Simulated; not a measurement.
C2H2FSi: results and run times by method

C2H2FSi (SMILES C#[Si][CH-]F) has 6 atoms, and is taken here with a charge of −1 and with spin multiplicity 1. A run at the CCSD(T)/def2-TZVPPD level (196 basis functions) took 48 s, on 2 threads of an Intel Xeon Platinum 8259CL (Cascade Lake). Every run below took under a minute.

Neighbour distances: Si–C 1.69 to 1.75 Å, C–F 1.40 Å, C–H 1.09 to 1.10 Å. Single points, computed with an electronic-structure code. Settings: def2-TZVPPD (196 functions). Each run used 2 threads of an Intel Xeon Platinum 8259CL (Cascade Lake).

Method     Energy (hartree)  Correlation energy (hartree)  HOMO–LUMO gap (eV)  Wall time  Notes
PBE-D4     −466.36348        –                             –                   2.2 s
r²SCAN-D4  −466.57907        –                             –                   3.5 s
B3LYP-D4   −466.72312        –                             –                   3.2 s
PBE0-D4    −466.37767        –                             3.52                2.7 s
ωB97M-V    −466.61027        –                             –                   9.0 s
CCSD(T)    −465.92655        −0.77093                      –                   48 s       8 frozen orbitals

At the same numerical settings on the same kind of machine, r²SCAN-D4 took about 1.6 times as long as PBE-D4, ωB97M-V about 4.0 times and CCSD(T) about 21 times.

The CCSD(T) run was launched with:
    dft run in.yaml --threads 2 --pin off --events-out ev --progress --plain --max-ram 4352MiB

Each time is the wall time of a single run on a shared host, where other jobs can slow it. The times of the program are those of a development build of December 2026. Unless noted, its times include a search for a lower state from other starts. Results belong to these settings; their convergence is not shown here.
